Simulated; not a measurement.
# How long does r²SCAN take for SiPSO?

SiPSO (SMILES [O-]P1#S#[Si]1) has 4 atoms, and is taken here with a charge of −1 and with spin multiplicity 1. A run at the r²SCAN-D4/def2-SVPD level (98 basis functions) finished in 10 s, on 1 thread of an Intel Xeon at 2.5 GHz (Skylake/Cascade Lake).

Neighbour distances: P–S 2.21 Å, Si–S 2.19 Å, Si–P 2.24 Å, P–O 1.50 Å. Single points, computed with an electronic-structure code. Each run used 1 thread of an Intel Xeon at 2.5 GHz (Skylake/Cascade Lake).
- r²SCAN-D4 (def2-SVPD, 98 functions; no search from other starts): 10 s; energy −1103.86025 hartree
- HF (STO-3G, 32 functions): 1.5 s; energy −1089.25685 hartree

No cost ratio is given, since the runs differ in settings. A busy host probably lengthened the run of r²SCAN-D4/def2-SVPD.

The r²SCAN-D4/def2-SVPD run was launched with `dft run input.yaml --threads 1 --pin off --max-ram 2610MiB --events-out events.jsonl --progress --plain --runs-dir runs`.

Times are wall-clock times, each measured once on a host shared with other jobs, which makes it rough. The program was a development build of December 2026, and later builds may differ in speed. Unless noted, its times include a search for a lower state from other starts. Results belong to these settings; their convergence is not shown here.
